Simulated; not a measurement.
# B7H6: results and run times by method

B7H6 has 13 atoms, and is taken here as neutral and with spin multiplicity 2. A run at the CCSD(T)/def2-SVP level (128 basis functions) finished in 37 s, on 4 threads of an Arm Neoverse V2, building on an earlier run.

Neighbour distances: B–B 1.54 to 1.92 Å, B–H 1.19 to 1.21 Å. Single points, run with an electronic-structure code. Settings: unrestricted; no search from other starts; started from an earlier run. Each one ran with 4 threads of an Arm Neoverse V2.

| Method | Basis | Energy (hartree) | Correlation energy (hartree) | Dipole (D) | Wall time | Notes |
| --- | --- | --- | --- | --- | --- | --- |
| PBE-D4 | def2-TZVP (253 functions) | −177.20013 | – | 0.25 | 5.0 s | also forces |
| revPBE-D4 | def2-TZVP (253 functions) | −177.47830 | – | – | 4.3 s |  |
| r²SCAN-D4 | def2-TZVP (253 functions) | −177.37123 | – | – | 9.0 s |  |
| PBE0-D4 | def2-TZVP (253 functions) | −177.24000 | – | – | 6.5 s |  |
| ωB97M-V | def2-TZVP (253 functions) | −177.36658 | – | – | 19 s |  |
| CCSD(T) | def2-SVP (128 functions) | −176.67376 | −0.71359 | – | 37 s | 7 frozen orbitals |

No ratio to PBE-D4/def2-TZVP is drawn for the higher levels, since the runs differ in settings.

The CCSD(T)/def2-SVP run was launched with `dft run in.yaml --threads 4 --pin off --events-out ev --progress --plain --max-ram 4787MiB`.

Each time is the wall time of a single run on a host shared with other jobs, which makes it rough. The program was a development build of December 2026, and later builds may differ in speed. Results belong to these settings; their convergence is not shown here.
